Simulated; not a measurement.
In2Sn2: results and run times by method

In2Sn2 has 4 atoms, and is taken here with a charge of −1 and with spin multiplicity 2. A run at the CCSD(T)/def2-SVPD level (128 basis functions) finished in 60 s, on 4 threads of an Arm Neoverse V2, building on an earlier run. Every run below took under five minutes.

Neighbour distances: Sn–Sn 3.10 Å, In–Sn 2.92 Å. Single points, computed with an electronic-structure code. Settings: unrestricted; no search from other starts; core potential; started from an earlier run. Each run used 4 threads of an Arm Neoverse V2.

Method     Basis                       Energy (hartree)  Correlation energy (hartree)  Wall time  Notes
PBE-D4     def2-TZVPD (224 functions)  −809.07857        –                             7.0 s
r²SCAN-D4  def2-TZVPD (224 functions)  −809.36027        –                             40 s
PBE0-D4    def2-TZVPD (224 functions)  −809.07440        –                             16 s
B2PLYP     def2-TZVPD (224 functions)  −808.22036        –                             34 s       16 frozen orbitals
MP2        def2-TZVPD (224 functions)  −806.45329        −1.19528                      18 s       16 frozen orbitals
RPA@PBE    def2-TZVPD (224 functions)  −806.81047        −1.62296                      18 s       16 frozen orbitals
CCSD(T)    def2-SVPD (128 functions)   −805.66924        −0.42931                      60 s       16 frozen orbitals

No ratio to PBE-D4/def2-TZVPD is drawn for the higher levels, because of different settings or a start from an earlier run. ⟨S²⟩ of the unrestricted determinant reaches 1.48, against 0.75 for a pure spin state. The T1 diagnostic reaches 0.052, so coupled cluster is less dependable here than usual.

The CCSD(T)/def2-SVPD run was launched with:
    dft run in.yaml --threads 4 --pin off --events-out ev --progress --plain --max-ram 4787MiB

Times are wall-clock times, each measured once on a host shared with other jobs, which makes it rough. The program was a development build of December 2026, and later builds may differ in speed. Results belong to these settings; their convergence is not shown here.
